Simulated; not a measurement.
# What PBE and PBE0 cost for C4H6Be

C4H6Be has 11 atoms, and is taken here as neutral and with spin multiplicity 3, which need not be its ground state. A run at the PBE0-D4/def2-TZVP level (179 basis functions) took 10 s, on 2 threads of an Arm Neoverse N1. Every run below took under a minute.

Neighbour distances: C–C 1.35 Å, Be–C 1.67 Å, C–H 1.10 Å. Single points, computed with an electronic-structure code. Settings: def2-TZVP (179 functions); unrestricted; no search from other starts. Hardware for each run: 2 threads of an Arm Neoverse N1.
- PBE-D4 (started from an earlier run): 7.0 s; energy −170.38628 hartree
- r²SCAN-D4 (started from an earlier run): 13 s; energy −170.53136 hartree
- PBE0-D4: 10 s; energy −170.41743 hartree

No ratio to PBE-D4 is drawn for r²SCAN-D4 or PBE0-D4, because of different settings or a start from an earlier run.

The PBE0-D4 run was launched with `dft run in.yaml --threads 2 --pin off --events-out ev --progress --plain --max-ram 4352MiB`.

Times are wall-clock times, each measured once on a shared host, where other jobs can slow it. The times of the program are those of a development build of December 2026. Results belong to these settings; their convergence is not shown here.
